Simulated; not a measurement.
# C4H6BrN at 3 levels of theory: results, times and hardware

C4H6BrN (SMILES N#CCCCBr) has 12 atoms, and is taken here as neutral and with spin multiplicity 1. A run at the CCSD(T)/def2-SVP level (132 basis functions) took 44 s, on 2 threads of an Intel Xeon at 2.7 GHz. Every run below took under a minute.

Neighbour distances: C–Br 1.97 Å, C–N 1.17 Å, C–C 1.46 to 1.54 Å, C–H 1.10 to 1.11 Å. Single points, computed with an electronic-structure code. Each run used 2 threads of an Intel Xeon at 2.7 GHz.

| Method | Basis | Energy (hartree) | Correlation energy (hartree) | Wall time | Notes |
| --- | --- | --- | --- | --- | --- |
| MP2 | def2-TZVPP (287 functions) | −2783.03677 | −1.13313 | 23 s | 14 frozen orbitals |
| CCSD(T) | def2-SVP (132 functions) | −2782.36318 | −1.01133 | 44 s | 14 frozen orbitals |

No cost ratio is given, since the runs differ in settings.

Another geometry was used too. Neighbour distances: C–Br 1.96 Å, C–N 1.14 Å, C–C 1.44 to 1.53 Å, C–H 1.09 Å. Single point, run with an electronic-structure code. Settings: def2-SVP (132 functions); no search from other starts. r²SCAN-D4 took 3.9 s on 2 threads of an Intel Xeon at 2.7 GHz. Result: energy −2784.32796 hartree, HOMO–LUMO gap 6.19 eV.

The CCSD(T)/def2-SVP run was launched with `dft run input.yaml --threads 2 --pin off --max-ram 5220MiB --events-out events.jsonl --progress --plain --runs-dir runs`.

Times are wall-clock times, each measured once on a shared host, where other jobs can slow it. The program was a development build of December 2026, and later builds may differ in speed. Unless noted, its times include a search for a lower state from other starts. Results belong to these settings; their convergence is not shown here.
